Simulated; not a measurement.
# Timings for NaSnH2SeOF: HF and r²SCAN

NaSnH2SeOF has 7 atoms, and is taken here as neutral and with spin multiplicity 1. A run at the r²SCAN-D4/def2-SVP level (111 basis functions) finished in 5.1 s, on 2 threads of an Intel Xeon at 2.5 GHz (Skylake/Cascade Lake). Every run below took under ten seconds.

Neighbour distances include: Sn–Se 2.84 Å, Na–Sn 3.51 Å, Sn–F 2.36 Å, Sn–O 1.99 Å. Single points, computed with an electronic-structure code. Each run used 2 threads of an Intel Xeon at 2.5 GHz (Skylake/Cascade Lake).
- r²SCAN-D4 (def2-SVP, 111 functions; no search from other starts; core potential): 5.1 s; energy −2954.02573 hartree
- HF (STO-3G, 66 functions): 2.5 s; energy −8669.77027 hartree

No cost ratio is given, since the runs differ in settings.

The r²SCAN-D4/def2-SVP run was launched with `dft run input.yaml --threads 2 --pin off --max-ram 4350MiB --events-out events.jsonl --progress --plain --runs-dir runs`.

Each time is the wall time of a single run on a shared host, where other jobs can slow it. The program was a development build of December 2026, and later builds may differ in speed. Unless noted, its times include a search for a lower state from other starts. The results hold for the settings shown, and need not be converged.
